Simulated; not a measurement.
What PBE and CCSDT(Q) cost for RuNH2

RuNH2 has 4 atoms, and is taken here as neutral and with spin multiplicity 4, which need not be its ground state. A run at the CCSDT(Q)/def2-SVP level (55 basis functions) finished in 46 s, on one NVIDIA H100 GPU and 2 threads of an AMD EPYC 7R13 (Zen 3).

Neighbour distances: Ru–N 1.87 Å, N–H 1.01 Å. Single points, run with an electronic-structure code. Settings: def2-SVP (55 functions); unrestricted; core potential.

Method    Energy (hartree)  Correlation energy (hartree)  Dipole (D)  Wall time  Hardware                                            Notes
PBE       −150.67001        –                             –           19 s       1 thread, AMD EPYC 7R13 (Zen 3)
r²SCAN    −150.71936        –                             0.26        51 s       1 thread, AMD EPYC 7R13 (Zen 3)                     also forces
HF        −149.63474        –                             –           6.5 s      1 thread, AMD EPYC 7R13 (Zen 3)
B3LYP     −150.74825        –                             –           6.5 s      1 thread, AMD EPYC 7R13 (Zen 3)
HSE06     −150.63306        –                             –           5.5 s      1 thread, AMD EPYC 7R13 (Zen 3)
PBE0      −150.63666        –                             0.68        5.5 s      1 thread, AMD EPYC 7R13 (Zen 3)                     also forces
B2PLYP    −150.44328        –                             –           23 s       1 thread, AMD EPYC 7R13 (Zen 3)                     5 frozen orbitals
RPA@PBE   −150.14218        −0.55119                      –           19 s       1 thread, AMD EPYC 7R13 (Zen 3)                     5 frozen orbitals
CCSD(T)   −149.99330        −0.35856                      –           1.7 min    1 thread, AMD EPYC 7R13 (Zen 3)                     5 frozen orbitals; also forces
CCSDT(Q)  −149.99533        −0.36059                      –           46 s       1 × NVIDIA H100 + 2 threads, AMD EPYC 7R13 (Zen 3)  5 frozen orbitals

No ratio to PBE is drawn for the higher levels, because of different hardware or settings or searches for a lower state. CCSDT(Q) lies 2.03 millihartree below CCSD(T).

The CCSDT(Q) run was launched with:
    dft run in.yaml --threads 2 --pin off --events-out ev --progress --plain --max-ram 24576MiB --backend cuda --devices 0, --max-vram 18GiB

Each time is the wall time of a single run on a host shared with other jobs, which makes it rough. Other jobs may have used the GPU too. The times of the program are those of a development build of December 2026. Unless noted, its times include a search for a lower state from other starts. Results belong to these settings; their convergence is not shown here.
